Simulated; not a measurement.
# The cost of calculations on RhS

The system is a crystal of composition RhS. A run at the r²SCAN level (4 atoms, 10×10×8 k mesh) needed 7.9 s, on 2 threads of an Intel Xeon Platinum 8488C (Sapphire Rapids).

Cell: 4 atoms, space group P6_3/mmc, edges of 3.516, 3.516 and 5.600 Å, angles of 90°, 90° and 120°, 14.99 Å³ per atom. Single points with forces, stress and populations, computed with an electronic-structure code. Settings: a 10×10×8 k mesh; no spin polarisation. Hardware for each run: 2 threads of an Intel Xeon Platinum 8488C (Sapphire Rapids).

| Method | Basis | Gap (eV) | Pressure (GPa) | Wall time | Notes |
| --- | --- | --- | --- | --- | --- |
| LDA | PAW, 420 eV | none | −11.0 | 3.0 s |  |
| PBEsol | PAW, 420 eV | none | −7.3 | 3.0 s |  |
| r²SCAN | PAW, 500 eV | none | −2.3 | 7.9 s | also fields on a grid |

No ratio to LDA is drawn for r²SCAN, since the runs differ in settings.

The r²SCAN run was launched with `dft run input.yaml --threads 2 --pin off --max-ram 2662MiB --backend cpu --events-out ev --progress --plain --runs-dir out`.

Times are wall-clock times, each measured once on a shared host, where other jobs can slow it. The times of the program are those of a development build of December 2026. The results hold for the settings shown, and need not be converged.
